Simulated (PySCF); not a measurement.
# What HF and ωB97X cost for C3H3NdO2

C3H3NdO2 has 9 atoms, and is taken here with a charge of +3 and with spin multiplicity 1. A run at the ωB97X level (115 basis functions) finished in 8.5 s in PySCF, on 2 threads of an Arm Neoverse V2, building on an earlier run. Every run below took under ten seconds.

Neighbour distances include: Nd–O 1.99 Å, Nd–C 3.14 Å, C–O 1.34 Å, C–C 1.40 Å. Single points with forces, computed with PySCF 2.14.0. Settings: Nd lcecp-2-SVP with ECP48, O def2-SVP, C def2-SVP, H def2-SVP (115 functions); density fitting; 2 f electrons in the core, outside the multiplicity; started from an earlier run. Each one ran with 2 threads of an Arm Neoverse V2.

| Method | Energy (hartree) | HOMO–LUMO gap (eV) | Wall time |
| --- | --- | --- | --- |
| HF | −303.12579 | 8.49 | 3.4 s |
| ωB97X | −304.97054 | 7.61 | 8.5 s |

No ratio is drawn from the two times, because of a start from an earlier run.

The ωB97X run was launched with `OMP_NUM_THREADS=2 python run.py`.

Each time is the wall time of a single run on a shared host, where other jobs can slow it. The results hold for the settings shown, and need not be converged.
